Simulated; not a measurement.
C4H8Si: results and run times by method

C4H8Si (SMILES C=C1CC[SiH2]1) has 13 atoms, and is taken here as neutral and with spin multiplicity 1. A run at the CCSD(T)/def2-TZVPP level (278 basis functions) took 2.7 min, on 4 threads of an Arm Neoverse V2.

Neighbour distances: Si–C 1.87 to 1.89 Å, C–C 1.32 to 1.56 Å, Si–H 1.49 Å, C–H 1.09 to 1.10 Å. Single points, run with an electronic-structure code. Hardware for each run: 4 threads of an Arm Neoverse V2.

Method     Basis                       Energy (hartree)  Correlation energy (hartree)  HOMO–LUMO gap (eV)  Dipole (D)  Wall time  Notes
BLYP-D4    def2-TZVPP (278 functions)  −446.68260        –                             4.89                –           2.0 s
revPBE-D4  def2-TZVPP (278 functions)  −446.67627        –                             4.91                –           1.9 s
B97M-V     def2-TZVPP (278 functions)  −446.68331        –                             5.31                –           9.0 s
r²SCAN-D4  def2-TZVPP (278 functions)  −446.62597        –                             5.29                0.63        4.8 s      also forces
HSE06-D4   def2-TZVPP (278 functions)  −446.42462        –                             6.17                –           3.1 s
PBE0-D4    def2-TZVPP (278 functions)  −446.44164        –                             6.95                –           2.9 s
ωB97X-V    def2-TZVPP (278 functions)  −446.66060        –                             11.45               –           7.5 s
B2PLYP     def2-TZVPP (278 functions)  −446.47828        –                             –                   –           5.5 s      9 frozen orbitals
MP2        def2-QZVPP (538 functions)  −445.93010        −0.83344                      –                   –           26 s       9 frozen orbitals
RPA@PBE    def2-TZVPP (278 functions)  −446.36282        −1.33583                      –                   –           4.9 s      9 frozen orbitals
CCSD(T)    def2-TZVPP (278 functions)  −445.95176        −0.87094                      –                   –           2.7 min    9 frozen orbitals

On like hardware and at like settings, B2PLYP/def2-TZVPP took about 2.7 times as long as BLYP-D4/def2-TZVPP, RPA@PBE/def2-TZVPP about 2.4 times and CCSD(T)/def2-TZVPP about 80 times. No ratio to BLYP-D4/def2-TZVPP is drawn for r²SCAN-D4/def2-TZVPP or MP2/def2-QZVPP, since the runs differ in settings.

The CCSD(T)/def2-TZVPP run was launched with:
    dft run in.yaml --threads 4 --pin off --events-out ev --progress --plain --max-ram 10444MiB

Times are wall-clock times, each measured once on a host shared with other jobs, which makes it rough. The times of the program are those of a development build of December 2026. Unless noted, its times include a search for a lower state from other starts. Results belong to these settings; their convergence is not shown here.
